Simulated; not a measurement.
# SrZr7O15 at 3 levels of theory: results, times and hardware

The system is a periodic cell of composition SrZr7O15. A relaxation of cell and atoms at the r²SCAN level (23 atoms, 2×4×4 k mesh) finished in 6.5 min, on 8 threads of an AMD EPYC 7R43 (Zen 3). Every run below took under ten minutes.

Starting cell: 23 atoms, space group P1, edges of 10.124, 5.062 and 5.203 Å, angles of 90°, 11.59 Å³ per atom. Relaxations of cell and atoms, computed with an electronic-structure code. Settings: a 2×4×4 k mesh; no spin polarisation.
- PBE (plane waves to 420 eV with PAW (an earlier set)): 1.9 min on 8 threads of an Intel Xeon Platinum 8488C (Sapphire Rapids); relaxed volume 12.24 Å³/atom, gap 3.58 eV
- PBEsol (plane waves to 420 eV with PAW (an earlier set)): 2.0 min on 8 threads of an Intel Xeon Platinum 8488C (Sapphire Rapids); relaxed volume 11.86 Å³/atom, gap 3.61 eV
- r²SCAN (plane waves to 500 eV with PAW (an earlier set)): 6.5 min on 8 threads of an AMD EPYC 7R43 (Zen 3); relaxed volume 12.04 Å³/atom, gap 4.08 eV

No ratio to PBE is drawn for r²SCAN, since the runs differ in hardware and settings.

The r²SCAN run was launched with `dft run input.yaml --threads 8 --pin off --max-ram 24576MiB --backend cpu --events-out ev --progress --plain --runs-dir out`.

Each time is the wall time of a single run on a shared host, where other jobs can slow it. The times of the program are those of a development build of December 2026. Gaps are read on the k mesh, which can miss the band edges. The results hold for the settings shown, and need not be converged.
